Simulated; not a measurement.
Mg3CrO4: results and run times by method

The system is a crystal of composition Mg3CrO4. A run at the r²SCAN level (8 atoms, 8×8×8 k mesh) took 34 s, on 1 thread of an Intel Xeon Platinum 8375C (Ice Lake). Every run below took under ten minutes.

Cell: 8 atoms, space group Pm-3m, edges of 4.315 Å, angles of 90°, 10.04 Å³ per atom. Single points with forces, stress and populations, computed with an electronic-structure code. Settings: spin-polarised.

Method  Basis        k mesh  Gap (eV)  Pressure (GPa)  Net moment (μB)  Wall time  Hardware                                              Notes
PBE+U   PAW, 420 eV  6×6×6   none      −0.5            4.00             5.7 min    2 threads, Intel Xeon Platinum 8259CL (Cascade Lake)  U = 3.7 eV on Cr; also Bader charges and fields on a grid
r²SCAN  PAW, 500 eV  8×8×8   none      −6.9            4.00             34 s       1 thread, Intel Xeon Platinum 8375C (Ice Lake)

No cost ratio is given, since the runs differ in hardware and settings.

The r²SCAN run was launched with:
    dft run input.yaml --threads 1 --pin off --max-ram 2560MiB --backend cpu --events-out ev --progress --plain --runs-dir out

Each time is the wall time of a single run on a host shared with other jobs, which makes it rough. The program was a development build of December 2026, and later builds may differ in speed. With spin, its times can include a search for a lower state. Some runs may not have reached the lowest state. The results hold for the settings shown, and need not be converged.
